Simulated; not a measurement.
# What HF and r²SCAN cost for CH5SiTe

CH5SiTe (SMILES C[Si][TeH2+]) has 8 atoms, and is taken here with a charge of +1 and with spin multiplicity 1. A run at the r²SCAN-D4/def2-SVP level (83 basis functions) took 1.3 s, on 2 threads of an Intel Xeon at 2.7 GHz. Every run below took under ten seconds.

Neighbour distances: Si–Te 2.72 Å, Si–C 1.91 Å, Te–H 1.63 Å, C–H 1.09 Å. Single points, computed with an electronic-structure code. Each one ran with 2 threads of an Intel Xeon at 2.7 GHz.
- r²SCAN-D4 (def2-SVP, 83 functions; no search from other starts; core potential): 1.3 s; energy −598.22612 hartree
- HF (STO-3G, 46 functions): 0.38 s; energy −6872.84587 hartree

No ratio is drawn from the two times, since the runs differ in settings.

The r²SCAN-D4/def2-SVP run was launched with `dft run input.yaml --threads 2 --pin off --max-ram 4350MiB --events-out events.jsonl --progress --plain --runs-dir runs`.

Times are wall-clock times, each measured once on a host shared with other jobs, which makes it rough. The times of the program are those of a development build of December 2026. Unless noted, its times include a search for a lower state from other starts. The results hold for the settings shown, and need not be converged.
